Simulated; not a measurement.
# The cost of calculations on C2HFO

C2HFO (SMILES F[C]1[CH+]O1) has 5 atoms, and is taken here with a charge of +1 and with spin multiplicity 2. A run at the MP2/def2-TZVPP level (138 basis functions) needed 3.6 s, on 1 thread of an AMD EPYC 7R43 (Zen 3).

Neighbour distances: C–F 1.25 Å, C–O 1.33 to 1.50 Å, C–C 1.32 Å, C–H 1.08 Å. Single points, computed with an electronic-structure code. Settings: unrestricted. Each run used 1 thread of an AMD EPYC 7R43 (Zen 3).

| Method | Basis | Energy (hartree) | Correlation energy (hartree) | Wall time | Notes |
| --- | --- | --- | --- | --- | --- |
| PBE0 | def2-TZVPD (163 functions) | −251.23432 | – | 8.1 s | also forces |
| MP2 | def2-TZVPP (138 functions) | −251.00516 | −0.74164 | 3.6 s | 4 frozen orbitals |
| CCSD(T) | def2-SVP (61 functions) | −250.57888 | −0.62985 | 7.8 s | 4 frozen orbitals |

No ratio to PBE0/def2-TZVPD is drawn for MP2/def2-TZVPP or CCSD(T)/def2-SVP, since the runs differ in settings.

Another geometry was used too. Neighbour distances: C–F 1.23 Å, C–O 1.35 to 1.42 Å, C–C 1.33 Å, C–H 1.08 Å. Single point, computed with an electronic-structure code. Settings: def2-SVP (61 functions); unrestricted; no search from other starts. r²SCAN-D4 took 3.9 s on 1 thread of an AMD EPYC 7R43 (Zen 3). Result: energy −251.07420 hartree.

The MP2/def2-TZVPP run was launched with `dft run input.yaml --threads 1 --pin off --max-ram 2610MiB --events-out events.jsonl --progress --plain --runs-dir runs`.

Times are wall-clock times, each measured once on a shared host, where other jobs can slow it. The times of the program are those of a development build of December 2026. Unless noted, its times include a search for a lower state from other starts. Results belong to these settings; their convergence is not shown here.
